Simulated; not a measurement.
# The cost of calculations on AlSiNH3OCl

AlSiNH3OCl has 8 atoms, and is taken here as neutral and with spin multiplicity 1. A run at the CCSD(T)/def2-SVP level (97 basis functions) finished in 5.1 s, on 2 threads of an Arm Neoverse V2. Every run below took under a minute.

Neighbour distances include: Si–Cl 2.07 Å, Al–Si 2.46 Å, Si–O 1.67 Å, Al–O 1.76 Å. Single points, computed with an electronic-structure code. Each run used 2 threads of an Arm Neoverse V2.

| Method | Basis | Energy (hartree) | Correlation energy (hartree) | HOMO–LUMO gap (eV) | Dipole (D) | Wall time | Notes |
| --- | --- | --- | --- | --- | --- | --- | --- |
| PBE0 | def2-TZVPD (236 functions) | −1123.65871 | – | 7.02 | 3.14 | 11 s | also forces |
| MP2 | def2-TZVPP (230 functions) | −1122.52374 | −0.81827 | – | – | 5.7 s | 17 frozen orbitals |
| CCSD(T) | def2-SVP (97 functions) | −1121.86580 | −0.68274 | – | – | 5.1 s | 17 frozen orbitals |

No ratio to PBE0/def2-TZVPD is drawn for MP2/def2-TZVPP or CCSD(T)/def2-SVP, since the runs differ in settings.

Another geometry was used too. Neighbour distances include: Si–Cl 1.98 Å, Al–Si 2.48 Å, Si–O 1.66 Å, Al–O 1.72 Å. Single point, computed with an electronic-structure code. Settings: def2-SVP (97 functions); no search from other starts. r²SCAN-D4 took 2.4 s on 2 threads of an Arm Neoverse V2. Result: energy −1123.52113 hartree, HOMO–LUMO gap 5.32 eV.

The CCSD(T)/def2-SVP run was launched with `dft run input.yaml --threads 2 --pin off --max-ram 4350MiB --events-out events.jsonl --progress --plain --runs-dir runs`.

Each time is the wall time of a single run on a host shared with other jobs, which makes it rough. The times of the program are those of a development build of December 2026. Unless noted, its times include a search for a lower state from other starts. Results belong to these settings; their convergence is not shown here.
